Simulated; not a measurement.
# The cost of calculations on Ta6Sn2C

The system is a crystal of composition Ta6Sn2C. A relaxation of cell and atoms at the r²SCAN level (9 atoms, 6×6×6 k mesh) took 10 min, on 2 threads of an AMD EPYC (Zen 3).

Starting cell: 9 atoms, space group P-31m, edges of 6.003, 5.582 and 5.582 Å, angles of 120°, 90° and 90°, 18.00 Å³ per atom. Relaxation of cell and atoms, run with an electronic-structure code. Settings: plane waves to 500 eV with PAW; a 6×6×6 k mesh; no spin polarisation. r²SCAN took 10 min on 2 threads of an AMD EPYC (Zen 3). Result: relaxed volume 20.54 Å³/atom, no gap.

Starting cell: 9 atoms, space group P-31m, edges of 5.992, 5.534 and 5.534 Å, angles of 120°, 90° and 90°, 17.66 Å³ per atom. Relaxation of cell and atoms, computed with an electronic-structure code. Settings: plane waves to 420 eV with PAW; a 6×6×6 k mesh; no spin polarisation. PBEsol took 3.9 min on 2 threads of an Arm Neoverse V1. Result: relaxed volume 20.05 Å³/atom, no gap.

The r²SCAN run was launched with `dft run input.yaml --threads 2 --pin off --max-ram 5120MiB --backend cpu --events-out ev --progress --plain --runs-dir out`.

Each time is the wall time of a single run on a shared host, where other jobs can slow it. The times of the program are those of a development build of December 2026. Results belong to these settings; their convergence is not shown here.
